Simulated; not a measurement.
Ga2HF at 11 levels of theory: results, times and hardware

Ga2HF has 4 atoms, and is taken here as neutral and with spin multiplicity 5, which need not be its ground state. A run at the CCSDT(Q)/cc-pVDZ level (73 basis functions) finished in 2.3 min, on 1 thread of an Intel Xeon at 2.6 GHz. Every run below took under five minutes.

Neighbour distances: Ga–Ga 2.49 Å, Ga–F 1.76 Å, Ga–H 1.57 Å. Single points, computed with an electronic-structure code. Settings: unrestricted. Each run used 1 thread of an Intel Xeon at 2.6 GHz.

Method    Basis                   Energy (hartree)  Correlation energy (hartree)  Dipole (D)  Wall time  Notes
PBE       cc-pVDZ (73 functions)  −3949.23095       –                             –           12 s
r²SCAN    cc-pVDZ (73 functions)  −3949.85142       –                             1.87        24 s       also forces
HF        cc-pVDZ (73 functions)  −3946.33456       –                             –           4.6 s
B3LYP     cc-pVDZ (73 functions)  −3949.99666       –                             –           5.0 s
r²SCANh   cc-pVDZ (73 functions)  −3949.82451       –                             –           8.5 s
ωB97X-V   cc-pVDZ (73 functions)  −3949.49137       –                             –           14 s
B2PLYP    cc-pVDZ (73 functions)  −3948.99657       –                             –           6.0 s      29 frozen orbitals
MP2       6-31G (69 functions)    −3945.88400       −0.16736                      –           14 s       29 frozen orbitals
RPA@PBE   cc-pVDZ (73 functions)  −3946.72441       −0.48368                      –           18 s       29 frozen orbitals
CCSD(T)   cc-pVDZ (73 functions)  −3946.61653       −0.28197                      –           62 s       29 frozen orbitals; also forces
CCSDT(Q)  cc-pVDZ (73 functions)  −3946.61844       −0.28388                      –           2.3 min    29 frozen orbitals

No ratio to PBE/cc-pVDZ is drawn for the higher levels, because of different settings or searches for a lower state. CCSDT(Q)/cc-pVDZ lies 1.91 millihartree below CCSD(T)/cc-pVDZ.

The CCSDT(Q)/cc-pVDZ run was launched with:
    dft run in.yaml --threads 1 --pin off --events-out ev --progress --plain --max-ram 2393MiB

Each time is the wall time of a single run on a host shared with other jobs, which makes it rough. The times of the program are those of a development build of December 2026. Unless noted, its times include a search for a lower state from other starts. Results belong to these settings; their convergence is not shown here.
